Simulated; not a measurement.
# How long does MP2 take for CH4AlBO?

CH4AlBO has 8 atoms, and is taken here with a charge of +1 and with spin multiplicity 2. A run at the MP2/def2-QZVPP level (361 basis functions) took 45 s, on 2 threads of an Arm Neoverse V1. Every run below took under a minute.

Neighbour distances include: Al–B 2.12 Å, C–O 1.14 Å, B–C 1.47 Å, Al–H 1.59 Å. Single points, run with an electronic-structure code. Settings: unrestricted. Each one ran with 2 threads of an Arm Neoverse V1.

| Method | Basis | Energy (hartree) | Correlation energy (hartree) | Wall time | Notes |
| --- | --- | --- | --- | --- | --- |
| PBE-D4 | def2-TZVPP (191 functions) | −382.40760 | – | 6.5 s |  |
| r²SCAN-D4 | def2-TZVPP (191 functions) | −382.60783 | – | 14 s |  |
| B3LYP-D4 | def2-TZVPP (191 functions) | −382.74756 | – | 8.5 s |  |
| PBE0-D4 | def2-TZVPP (191 functions) | −382.42907 | – | 8.5 s |  |
| ωB97M-V | def2-TZVPP (191 functions) | −382.62971 | – | 23 s |  |
| B2PLYP | def2-TZVPP (191 functions) | −382.48075 | – | 19 s | 8 frozen orbitals |
| MP2 | def2-TZVPP (191 functions) | −381.92446 | −0.54263 | 7.0 s | 8 frozen orbitals |
| MP2 | def2-QZVPP (361 functions) | −381.97514 | −0.57955 | 45 s | 8 frozen orbitals |

No ratio to PBE-D4/def2-TZVPP is drawn for the higher levels, because of different settings or searches for a lower state.

The MP2/def2-QZVPP run was launched with `dft run in.yaml --threads 2 --pin off --events-out ev --progress --plain --max-ram 4352MiB`.

Each time is the wall time of a single run on a shared host, where other jobs can slow it. The program was a development build of December 2026, and later builds may differ in speed. Unless noted, its times include a search for a lower state from other starts. The results hold for the settings shown, and need not be converged.
